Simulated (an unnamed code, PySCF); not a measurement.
C5H2FNSe: results and run times by method

C5H2FNSe (SMILES C#Cc1cnc(F)[se]1) has 10 atoms, and is taken here as neutral and with spin multiplicity 1. A run at the CCSD(T)/def2-SVP level (140 basis functions) finished in 39 s in the unnamed code, on 4 threads of an Arm Neoverse V1.

Neighbour distances include: C–Se 1.89 to 1.91 Å, C–F 1.32 Å, C–N 1.28 to 1.37 Å, C–C 1.22 to 1.41 Å. Single points, run with the unnamed code. Hardware for each run: 4 threads of an Arm Neoverse V1.

Method   Basis                       Energy (hartree)  Correlation energy (hartree)  Wall time  Notes
MP2      def2-TZVPP (293 functions)  −2745.74250       −1.47607                      11 s       16 frozen orbitals
CCSD(T)  def2-SVP (140 functions)    −2744.84112       −1.27734                      39 s       16 frozen orbitals

No ratio is drawn from the two times, since the runs differ in settings.

Another geometry was used too. Neighbour distances include: C–Se 1.89 to 1.90 Å, C–F 1.32 Å, C–N 1.27 to 1.35 Å, C–C 1.20 to 1.40 Å. TDDFT calculation with polarisability, run with PySCF 2.14.0 (with in-house routines). Settings: def2-SVPD (200 functions); density fitting; PBE0 (6 singlets and 2 triplets). Result: lowest singlet excitation 4.46 eV, HOMO–LUMO gap 5.23 eV.

Neighbour distances include: C–Se 1.89 to 1.90 Å, C–F 1.32 Å, C–N 1.27 to 1.35 Å, C–C 1.20 to 1.40 Å. Single point, computed with the unnamed code. Settings: def2-SVP (140 functions); no search from other starts. r²SCAN-D4 took 2.2 s on 4 threads of an Arm Neoverse V1. Result: energy −2747.05379 hartree.

The CCSD(T)/def2-SVP run was launched with:
    dft run input.yaml --threads 4 --pin off --max-ram 7830MiB --events-out events.jsonl --progress --plain --runs-dir runs

Times are wall-clock times, each measured once on a shared host, where other jobs can slow it. The times of the unnamed code are those of a development build of December 2026. Unless noted, its times include a search for a lower state from other starts. The results hold for the settings shown, and need not be converged.
